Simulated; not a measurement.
# Timings for Cr3CdN: PBE and r²SCAN

The system is a crystal of composition Cr3CdN. A run at the r²SCAN level (5 atoms, 10×10×10 k mesh) needed 22 s, on 1 thread of an Arm Neoverse V1. Every run below took under a minute.

Cell: 5 atoms, space group Pm-3m, edges of 3.958 Å, angles of 90°, 12.40 Å³ per atom. Single points with forces and stress, run with an electronic-structure code. Settings: a 10×10×10 k mesh; no spin polarisation. Hardware for each run: 1 thread of an Arm Neoverse V1.

| Method | Basis | Gap (eV) | Pressure (GPa) | Wall time |
| --- | --- | --- | --- | --- |
| PBE | PAW, 420 eV | none | −8.1 | 8.4 s |
| r²SCAN | PAW, 500 eV | none | −12.7 | 22 s |

No ratio is drawn from the two times, since the runs differ in settings.

The r²SCAN run was launched with `dft run input.yaml --threads 1 --pin off --max-ram 2560MiB --backend cpu --events-out ev --progress --plain --runs-dir out`.

Times are wall-clock times, each measured once on a shared host, where other jobs can slow it. The times of the program are those of a development build of December 2026. The results hold for the settings shown, and need not be converged.
